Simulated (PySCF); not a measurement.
# Timings for C4H8Na: LDA, PBE0 and more

C4H8Na has 13 atoms, and is taken here with a charge of +1 and with spin multiplicity 1. A run at the PBE0-D3(BJ)/def2-TZVP level (204 basis functions) finished in 10 s in PySCF, on 1 thread of an Arm Neoverse V2.

Neighbour distances: Na–C 2.60 to 2.81 Å, C–C 1.35 to 1.53 Å, C–H 1.10 to 1.11 Å. Single points, computed with PySCF 2.14.0 (with in-house routines). Settings: def2-TZVP (204 functions); density fitting. Each run used 1 thread of an Arm Neoverse V2.

| Method | Energy (hartree) | HOMO–LUMO gap (eV) | Wall time |
| --- | --- | --- | --- |
| LDA | −317.04008 | 5.06 | 14 s |
| BP86-D3(BJ) | −319.39869 | 5.19 | 16 s |
| CAM-B3LYP-D3(BJ) | −319.28420 | 8.46 | 11 s |
| PBE0-D3(BJ) | −319.09234 | 6.68 | 10 s |

With matching settings and hardware, PBE0-D3(BJ) took about 0.75 times as long as LDA. A ratio under one can come from fewer iterations or a quieter host.

Times are wall-clock times, each measured once on a shared host, where other jobs can slow it. The results hold for the settings shown, and need not be converged.
